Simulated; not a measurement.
# How long does r²SCAN take for HfNH3ClF3?

HfNH3ClF3 has 9 atoms, and is taken here as neutral and with spin multiplicity 1. A geometry optimisation at the r²SCAN-D4/def2-SVP level (121 basis functions) finished in 48 s, on 4 threads of an Arm Neoverse V2. Every run below took under five minutes.

Neighbour distances at the start: Hf–F 1.91 Å, Hf–N 2.16 Å, Cl–H 1.34 Å, N–H 1.02 Å. No bond of normal length joins HfNH2F3 and HCl, which come within 2.25 Å. Geometry optimisation, run with an electronic-structure code. Settings: def2-SVP (121 functions); core potential. r²SCAN-D4 took 48 s on 4 threads of an Arm Neoverse V2. Result: energy −864.09951 hartree, dipole 6.22 D.

Neighbour distances at the start: Hf–F 1.91 Å, Hf–N 2.16 Å, Cl–H 1.33 Å, N–H 1.01 Å. No bond of normal length joins HfNH2F3 and HCl, which come within 2.26 Å. Geometry optimisation, run with an electronic-structure code. Settings: def2-SVP (121 functions); core potential. HF took 84 s on 2 threads of an Arm Neoverse V2. Result: energy −861.36626 hartree, dipole 3.10 D.

The r²SCAN-D4 run was launched with `dft run input.yaml --threads 4 --pin off --max-ram 5120MiB --backend cpu --events-out ev --progress --plain --runs-dir out`.

Times are wall-clock times, each measured once on a shared host, where other jobs can slow it. The times of the program are those of a development build of December 2026. Unless noted, its times include a search for a lower state from other starts. Results belong to these settings; their convergence is not shown here.
